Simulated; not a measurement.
Timings for C2H6NaO2: HF and r²SCAN

C2H6NaO2 has 11 atoms, and is taken here with a charge of +1 and with spin multiplicity 1. A run at the r²SCAN-D4/def2-SVP level (101 basis functions) finished in 1.4 s, on 2 threads of an Arm Neoverse V2.

Neighbour distances include: Na–O 1.99 to 2.06 Å, C–O 1.41 Å, C–C 1.46 Å, O–H 0.97 Å. Single points, run with an electronic-structure code. Each one ran with 2 threads of an Arm Neoverse V2.

Method     Basis                     Energy (hartree)  Wall time  Notes
r²SCAN-D4  def2-SVP (101 functions)  −391.98367        1.4 s      no search from other starts
HF         STO-3G (35 functions)     −385.79380        0.10 s

No ratio is drawn from the two times, since the runs differ in settings.

The r²SCAN-D4/def2-SVP run was launched with:
    dft run input.yaml --threads 2 --pin off --max-ram 4350MiB --events-out events.jsonl --progress --plain --runs-dir runs

Each time is the wall time of a single run on a shared host, where other jobs can slow it. The times of the program are those of a development build of December 2026. Unless noted, its times include a search for a lower state from other starts. Results belong to these settings; their convergence is not shown here.
